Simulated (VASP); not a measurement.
# Fe3RhN at 3 levels of theory: results, times and hardware

The system is a crystal of composition Fe3RhN. A relaxation of cell and atoms at the r²SCAN+U level (5 atoms, 7×7×7 k mesh) took 11 min in VASP, with 1 MPI rank on an Intel Xeon Platinum 8488C (Sapphire Rapids).

Starting cell: 5 atoms, space group Pm-3m, edges of 3.839 Å, angles of 90°, 11.32 Å³ per atom. Relaxations of cell and atoms, computed with VASP 6.6.1. Further output: populations. Settings: spin-polarised.
- LDA (plane waves to 600 eV with PAW (Fe, N, Rh_pv); 6×6×6 mesh): 3.6 min with 1 MPI rank on an Intel Xeon Platinum 8559C (Emerald Rapids); relaxed volume 9.84 Å³/atom, no gap, net moment 0.01 μB
- PBEsol (plane waves to 600 eV with PAW (Fe, N, Rh_pv); 6×6×6 mesh): 9.6 min with 1 MPI rank on an Intel Xeon Platinum 8259CL (Cascade Lake); relaxed volume 10.76 Å³/atom, no gap, net moment 7.97 μB
- r²SCAN+U (plane waves to 660 eV with PAW (Fe, N, Rh_pv); 7×7×7 mesh; U = 1 eV on Fe, 1 eV on Rh): 11 min with 1 MPI rank on an Intel Xeon Platinum 8488C (Sapphire Rapids); relaxed volume 11.47 Å³/atom, no gap, net moment 9.88 μB

No ratio to LDA is drawn for r²SCAN+U, since the runs differ in hardware and settings. The time of r²SCAN+U includes a first relaxation with PBE, which took 2.9 min.

Each step of the r²SCAN+U run was launched with `mpirun -np 1 vasp_std > vasp.out`.

Each time is the wall time of a single run on a shared host, where other jobs can slow it. Some runs may not have reached the lowest state. The results hold for the settings shown, and need not be converged.
